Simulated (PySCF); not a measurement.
# C5H9BO2 at 2 levels of theory: results, times and hardware

C5H9BO2 (SMILES C=CCC1COBO1) has 17 atoms, and is taken here as neutral and with spin multiplicity 1. An NMR calculation at the B3LYP/pcSseg-1 level (181 basis functions) took 42 s in PySCF, on 1 thread of an Arm Neoverse N1. Every run below took under a minute.

Neighbour distances include: C–O 1.42 Å, B–O 1.36 Å, C–C 1.33 to 1.55 Å, C–H 1.09 to 1.11 Å. NMR calculations, run with PySCF 2.14.0 (with in-house routines). Settings: pcSseg-1 (181 functions); density fitting. Hardware for each run: 1 thread of an Arm Neoverse N1.
- B3LYP: 42 s; mean C shielding 84.9 ppm, mean H shielding 27.24 ppm, HOMO–LUMO gap 7.19 eV
- PBE0 (continuum solvent, chloroform): 46 s; mean C shielding 91.0 ppm, mean H shielding 26.96 ppm, HOMO–LUMO gap 7.67 eV

No cost ratio is given, since the runs differ in settings.

Times are wall-clock times, each measured once on a shared host, where other jobs can slow it. The results hold for the settings shown, and need not be converged.
